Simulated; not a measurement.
# Ge12N15: results and run times by method

The system is a supercell of composition Ge12N15 with a charge of −1 per cell. A run at the HSE06 level (27 atoms, 1×1×1 shifted k mesh) needed 13 s, on 8 threads of an Intel Xeon Platinum 8375C (Ice Lake), building on an earlier run.

Cell: 27 atoms, edges of 8.131, 8.131 and 6.229 Å, angles of 90°, 90° and 120°, 13.21 Å³ per atom. Single points with forces, run with an electronic-structure code. Settings: a 1×1×1 shifted k mesh; no spin polarisation. Each one ran with 8 threads of an Intel Xeon Platinum 8375C (Ice Lake).

| Method | Basis | Gap (eV) | Largest force (eV/Å) | Wall time | Notes |
| --- | --- | --- | --- | --- | --- |
| LDA | PAW (an earlier set), 420 eV | 1.23 | 0.433 | 1.7 s |  |
| PBE | PAW (an earlier set), 550 eV | 1.29 | 0.022 | 2.3 s |  |
| HSE06 | PAW (an earlier set), 420 eV | 2.24 | 0.461 | 13 s | started from an earlier run; also populations and analysis of states |

No ratio to PBE is drawn for HSE06, since the runs differ in settings. The gap is 1.01 eV wider with HSE06 than with LDA. At one k point in this cell, the results of HSE06 may be off.

The HSE06 run was launched with `dft run input.yaml --threads 8 --pin off --max-ram 18841MiB --backend cpu --events-out ev --progress --plain --runs-dir out`.

Each time is the wall time of a single run on a host shared with other jobs, which makes it rough. The program was a development build of December 2026, and later builds may differ in speed. Gaps lie between the cell's highest filled and lowest empty level on the k mesh. The 1×1×1 mesh is coarse, and a denser one would cost more. Results belong to these settings; their convergence is not shown here.
